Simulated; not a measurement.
Sn5BiO2 at 2 levels of theory: results, times and hardware

The system is a crystal of composition Sn5BiO2. A run at the r²SCAN level (16 atoms, 8×8×2 k mesh) took 1.7 min, on 1 thread of an Intel Xeon 6975P-C (Granite Rapids). Every run below took under five minutes.

Cell: 16 atoms, space group P4/nmm, edges of 3.848, 3.848 and 26.075 Å, angles of 90°, 24.13 Å³ per atom. Single points with forces and stress, run with an electronic-structure code. Settings: no spin polarisation. Each run used 1 thread of an Intel Xeon 6975P-C (Granite Rapids).

Method  Basis        k mesh  Gap (eV)  Pressure (GPa)  Largest force (eV/Å)  Wall time
PBE     PAW, 420 eV  6×6×1   none      0.1             0.129                 20 s
r²SCAN  PAW, 500 eV  8×8×2   none      −2.1            0.575                 1.7 min

No cost ratio is given, since the runs differ in settings.

The r²SCAN run was launched with:
    dft run input.yaml --threads 1 --pin off --max-ram 2560MiB --backend cpu --events-out ev --progress --plain --runs-dir out

Each time is the wall time of a single run on a shared host, where other jobs can slow it. The times of the program are those of a development build of December 2026. The results hold for the settings shown, and need not be converged.
